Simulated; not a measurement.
# What PBE and r²SCAN cost for In3Bi2P

The system is a crystal of composition In3Bi2P. A run at the r²SCAN level (6 atoms, 8×8×8 k mesh) finished in 66 s, on 2 threads of an Arm Neoverse V1.

Cell: 6 atoms, space group I-4m2, edges of 10.272 Å, angles of 154.3°, 154.3° and 36.6°, 33.83 Å³ per atom. Single points with forces, stress and bands on a path, run with an electronic-structure code. Settings: an 8×8×8 k mesh; no spin polarisation. Each run used 2 threads of an Arm Neoverse V1.

| Method | Basis | Gap (eV) | Pressure (GPa) | Largest force (eV/Å) | Wall time |
| --- | --- | --- | --- | --- | --- |
| PBE | PAW, 420 eV | none | 1.5 | 0.069 | 31 s |
| r²SCAN | PAW, 500 eV | none | 0.0 | 0.001 | 66 s |

No ratio is drawn from the two times, since the runs differ in settings.

The r²SCAN run was launched with `dft run input.yaml --threads 2 --pin off --max-ram 3686MiB --backend cpu --events-out ev --progress --plain --runs-dir out`.

Times are wall-clock times, each measured once on a host shared with other jobs, which makes it rough. The program was a development build of December 2026, and later builds may differ in speed. Results belong to these settings; their convergence is not shown here.
